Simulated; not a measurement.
# The cost of calculations on Sn4O8

Sn4O8 has 12 atoms, and is taken here with a charge of +1 and with spin multiplicity 2. A run at the PBE0-D4/def2-SVP level (216 basis functions) finished in 10 s, on 4 threads of an AMD EPYC 9R45 (Zen 5), building on an earlier run. Every run below took under a minute.

Neighbour distances: Sn–O 1.98 to 2.48 Å, O–O 1.28 to 1.49 Å. Single points, computed with an electronic-structure code. Settings: def2-SVP (216 functions); unrestricted; no search from other starts; core potential; started from an earlier run. Each run used 4 threads of an AMD EPYC 9R45 (Zen 5).

| Method | Energy (hartree) | Wall time | Notes |
| --- | --- | --- | --- |
| PBE-D4 | −1457.68863 | 3.5 s | also forces |
| r²SCAN-D4 | −1458.25301 | 18 s |  |
| PBE0-D4 | −1457.59102 | 10 s |  |

No ratio to PBE-D4 is drawn for r²SCAN-D4 or PBE0-D4, since the runs differ in settings. ⟨S²⟩ of the unrestricted determinant reaches 0.99, against 0.75 for a pure spin state.

The PBE0-D4 run was launched with `dft run in.yaml --threads 4 --pin off --events-out ev --progress --plain --max-ram 6963MiB`.

Each time is the wall time of a single run on a host shared with other jobs, which makes it rough. The times of the program are those of a development build of December 2026. Results belong to these settings; their convergence is not shown here.
